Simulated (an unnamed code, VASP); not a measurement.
Ru2Co: PBEsol and r²SCAN

The system is a crystal of composition Ru2Co. A relaxation of cell and atoms at the r²SCAN level (6 atoms, 10×10×10 k mesh) took 7.9 min in the unnamed code, on 1 thread of an Arm Neoverse V2.

Starting cell: 6 atoms, space group Fd-3m, edges of 4.977 Å, angles of 60°, 14.53 Å³ per atom. Relaxation of cell and atoms, computed with the unnamed code. Further output: populations. Settings: plane waves to 500 eV with PAW; a 10×10×10 k mesh; spin-polarised. r²SCAN took 7.9 min on 1 thread of an Arm Neoverse V2. Result: relaxed volume 14.58 Å³/atom, no gap, net moment 9.02 μB.

Starting cell: 6 atoms, space group Fd-3m, edges of 4.722 Å, angles of 60°, 12.40 Å³ per atom. Relaxation of cell and atoms, run with VASP 6.6.1. Further output: populations. Settings: plane waves to 600 eV with PAW (Co, Ru_pv); a 6×6×6 k mesh; spin-polarised; PBEsol with 1 MPI rank on an Intel Xeon. Result: relaxed volume 13.80 Å³/atom, no gap.

The r²SCAN run was launched with:
    dft run input.yaml --threads 1 --pin off --max-ram 2560MiB --backend cpu --events-out ev --progress --plain --runs-dir out

Each time is the wall time of a single run on a shared host, where other jobs can slow it. The times of the unnamed code are those of a development build of December 2026. With spin, its times can include a search for a lower state. Some runs may not have reached the lowest state. Results belong to these settings; their convergence is not shown here.
